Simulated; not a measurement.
# What PBE and PBE0 cost for Be7

Be7 has 7 atoms, and is taken here as neutral and with spin multiplicity 3, which need not be its ground state. A run at the PBE0/def2-TZVP level (133 basis functions) took 8.5 s, on 4 threads of an Arm Neoverse V1. Every run below took under a minute.

Neighbour distances: Be–Be 1.91 to 2.35 Å. Single points, run with an electronic-structure code. Settings: def2-TZVP (133 functions); unrestricted; no search from other starts. Each run used 4 threads of an Arm Neoverse V1.

| Method | Energy (hartree) | Wall time | Notes |
| --- | --- | --- | --- |
| PBE | −102.80177 | 4.8 s | started from an earlier run |
| r²SCAN | −102.94873 | 12 s | started from an earlier run |
| PBE0 | −102.82851 | 8.5 s |  |

No ratio to PBE is drawn for r²SCAN or PBE0, because of different settings or a start from an earlier run. ⟨S²⟩ of the unrestricted determinant reaches 2.38, against 2.00 for a pure spin state.

The PBE0 run was launched with `dft run in.yaml --threads 4 --pin off --events-out ev --progress --plain --max-ram 3916MiB`.

Times are wall-clock times, each measured once on a shared host, where other jobs can slow it. The program was a development build of December 2026, and later builds may differ in speed. The results hold for the settings shown, and need not be converged.
